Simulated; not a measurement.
# What PBE and MP2 cost for W3P3

W3P3 has 6 atoms, and is taken here as neutral and with spin multiplicity 2. A run at the MP2/def2-TZVP level (231 basis functions) took 13 s, on 4 threads of an Arm Neoverse V2, building on an earlier run.

Neighbour distances: W–W 2.26 to 2.60 Å, W–P 2.37 to 2.61 Å, P–P 2.25 Å. Single points, computed with an electronic-structure code. Settings: def2-TZVP (231 functions); unrestricted; no search from other starts; core potential; started from an earlier run. Hardware for each run: 4 threads of an Arm Neoverse V2.
- PBE-D4 (also forces): 9.5 s; energy −1225.11192 hartree, dipole 1.71 D
- B97M-V: 35 s; energy −1225.11615 hartree
- r²SCAN-D4: 63 s; energy −1225.43629 hartree
- LC-ωPBE: 39 s; energy −1224.98941 hartree
- PBE0-D4: 44 s; energy −1224.98703 hartree
- MP2 (15 frozen orbitals): 13 s; energy −1222.94633 hartree, correlation energy −1.65615 hartree

No ratio to PBE-D4 is drawn for the higher levels, since the runs differ in settings. ⟨S²⟩ of the unrestricted determinant reaches 3.25, against 0.75 for a pure spin state.

The MP2 run was launched with `dft run in.yaml --threads 4 --pin off --events-out ev --progress --plain --max-ram 4787MiB`.

Times are wall-clock times, each measured once on a host shared with other jobs, which makes it rough. The program was a development build of December 2026, and later builds may differ in speed. Results belong to these settings; their convergence is not shown here.
